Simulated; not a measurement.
# The cost of calculations on CH7GaO2Si

CH7GaO2Si has 12 atoms, and is taken here with a charge of −1 and with spin multiplicity 2. A run at the HSE06-D4/ANO-RCC-VTZP level (265 basis functions) took 6.9 min, on 4 threads of an Arm Neoverse V1. Every run below took under ten minutes.

Neighbour distances include: Ga–Si 2.73 Å, Ga–O 1.87 to 2.30 Å, Ga–C 1.95 Å, Si–O 1.60 to 1.70 Å. Single point with forces, computed with an electronic-structure code. Settings: ANO-RCC-VTZP (265 functions); unrestricted. HSE06-D4 took 6.9 min on 4 threads of an Arm Neoverse V1. Result: energy −2426.48371 hartree.

Another geometry was used too. Neighbour distances include: Ga–Si 2.73 Å, Ga–O 1.85 Å, Si–O 1.54 to 2.11 Å, Ga–H 1.63 Å. No bond of normal length joins CH3 and GaSiH4O2, which come within 2.54 Å. The geometry need not be a minimum. Single point, computed with an electronic-structure code. Settings: 6-31G (81 functions); restricted open-shell. ωB97X took 48 s on 4 threads of an Arm Neoverse V1. Result: energy −2406.39539 hartree.

The HSE06-D4/ANO-RCC-VTZP run was launched with `dft run in.yaml --threads 4 --pin off --events-out ev --progress --plain --max-ram 10444MiB`.

Each time is the wall time of a single run on a host shared with other jobs, which makes it rough. The times of the program are those of a development build of December 2026. Unless noted, its times include a search for a lower state from other starts. The results hold for the settings shown, and need not be converged.
